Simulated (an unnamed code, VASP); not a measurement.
# What PBE and HSE06 cost for CuTlO2

The system is a crystal of composition CuTlO2. A run at the HSE06 level (4 atoms, 6×6×6 k mesh) finished in 3.3 min in the unnamed code, on 2 threads of an Arm Neoverse V2.

Cell: 4 atoms, space group R3m, edges of 6.003 Å, angles of 33.3°, 14.52 Å³ per atom. Single points with forces and stress, run with the unnamed code. Settings: no spin polarisation.

| Method | Basis | k mesh | Gap (eV) | Pressure (GPa) | Largest force (eV/Å) | Wall time | Hardware | Notes |
| --- | --- | --- | --- | --- | --- | --- | --- | --- |
| PBE | PAW, 420 eV | 8×8×8 | none | 4.6 | 0.191 | 7.4 s | 2 threads, Arm Neoverse V2 | also bands on a path |
| r²SCAN | PAW, 500 eV | 6×6×6 | none | 0.0 | 0.060 | 8.0 s | 4 threads, Arm Neoverse N1 |  |
| HSE06 | PAW, 420 eV | 6×6×6 | none | −0.4 | 0.927 | 3.3 min | 2 threads, Arm Neoverse V2 | also bands on a path |
| PBE0 | PAW, 420 eV | 6×6×6 | none | −0.6 | 0.983 | 4.4 min | 2 threads, Arm Neoverse V2 |  |

No ratio to PBE is drawn for r²SCAN, HSE06 or PBE0, since the runs differ in hardware or settings.

The cell is the same as above. Single points with forces and stress, run with VASP 6.6.1. Settings: no spin polarisation.

| Method | Basis | k mesh | Gap (eV) | Pressure (GPa) | Largest force (eV/Å) | Notes |
| --- | --- | --- | --- | --- | --- | --- |
| PBE | PAW (Cu, O, Tl_d), 600 eV | 6×6×6 | none | 4.8 | 0.180 |  |
| r²SCAN | PAW (Cu, O, Tl_d), 660 eV | 8×8×1 | none | −0.6 | 0.231 | symmetry off; also fields on a grid |
| HSE06 | PAW (Cu, O, Tl_d), 520 eV | 4×4×4 | none | 0.0 | 0.802 |  |

The starting cell is the same as above. Relaxation of cell and atoms, run with the unnamed code. Settings: plane waves to 420 eV with PAW; a 6×6×6 k mesh; no spin polarisation. HSE06 took 14 min on 2 threads of an Arm Neoverse V2. Result: relaxed volume 14.80 Å³/atom, no gap.

Starting cell: 4 atoms, space group R3m, edges of 6.123 Å, angles of 33°, 15.17 Å³ per atom. Relaxations of cell and atoms, run with the unnamed code. Settings: an 8×8×8 k mesh; no spin polarisation. Hardware for each run: 2 threads of an Arm Neoverse V2.

| Method | Basis | Relaxed volume (Å³/atom) | Gap (eV) | Wall time |
| --- | --- | --- | --- | --- |
| LDA | PAW, 420 eV | 13.76 | none | 40 s |
| r²SCAN | PAW, 500 eV | 14.52 | none | 83 s |

No ratio is drawn from the two times, since the runs differ in settings.

The HSE06 (unnamed code, single point) run was launched with `dft run input.yaml --threads 2 --pin off --max-ram 2211MiB --backend cpu --events-out ev --progress --plain --runs-dir out`.

Each time is the wall time of a single run on a shared host, where other jobs can slow it. The unnamed code was a development build of December 2026, and later builds may differ in speed. The 4×4×4 and 8×8×1 meshes are coarse. The results hold for the settings shown, and need not be converged.
